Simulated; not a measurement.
# Timings for BSiH7SeO: HF and r²SCAN

BSiH7SeO (SMILES [OH2+][BH2-][SiH2][SeH]) has 11 atoms, and is taken here as neutral and with spin multiplicity 1. A run at the r²SCAN-D4/def2-SVP level (113 basis functions) took 2.4 s, on 2 threads of an Arm Neoverse V1. Every run below took under ten seconds.

Neighbour distances include: Si–Se 2.43 Å, B–Si 1.99 Å, B–O 1.64 Å, Se–H 1.43 Å. Single points, run with an electronic-structure code. Each one ran with 2 threads of an Arm Neoverse V1.

| Method | Basis | Energy (hartree) | Wall time | Notes |
| --- | --- | --- | --- | --- |
| r²SCAN-D4 | def2-SVP (113 functions) | −2794.78878 | 2.4 s | no search from other starts |
| HF | STO-3G (44 functions) | −2761.47201 | 0.22 s |  |

No ratio is drawn from the two times, since the runs differ in settings.

The r²SCAN-D4/def2-SVP run was launched with `dft run input.yaml --threads 2 --pin off --max-ram 4350MiB --events-out events.jsonl --progress --plain --runs-dir runs`.

Times are wall-clock times, each measured once on a host shared with other jobs, which makes it rough. The times of the program are those of a development build of December 2026. Unless noted, its times include a search for a lower state from other starts. Results belong to these settings; their convergence is not shown here.
